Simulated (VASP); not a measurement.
Timings for CsCd3Sn: PBE and PBE0

The system is a crystal of composition CsCd3Sn. A run at the PBE0 level (5 atoms, 2×2×2 k mesh) finished in 5.8 min in VASP, with 1 MPI rank on an AMD EPYC (Zen 5).

Cell: 5 atoms, space group Pm-3m, edges of 5.594 Å, angles of 90°, 35.02 Å³ per atom. Single points, computed with VASP 6.6.1. Settings: no spin polarisation. Each one ran with 1 MPI rank on an AMD EPYC (Zen 5).

Method  Basis                          k mesh  Gap (eV)  Pressure (GPa)  Wall time  Notes
PBE     PAW (Cd, Cs_sv, Sn_d), 500 eV  6×6×6   none      3.5             76 s
PBE0    PAW (Cd, Cs_sv, Sn_d), 400 eV  2×2×2   none      1.7             5.8 min    also fields on a grid

No ratio is drawn from the two times, since the runs differ in settings. The time of PBE0 includes a first step with PBE, which took 17 s.

Each step of the PBE0 run was launched with:
    mpirun -np 1 vasp_std > vasp.out

Times are wall-clock times, each measured once on a host shared with other jobs, which makes it rough. The 2×2×2 mesh is coarse, and a denser one would cost more. Results belong to these settings; their convergence is not shown here.
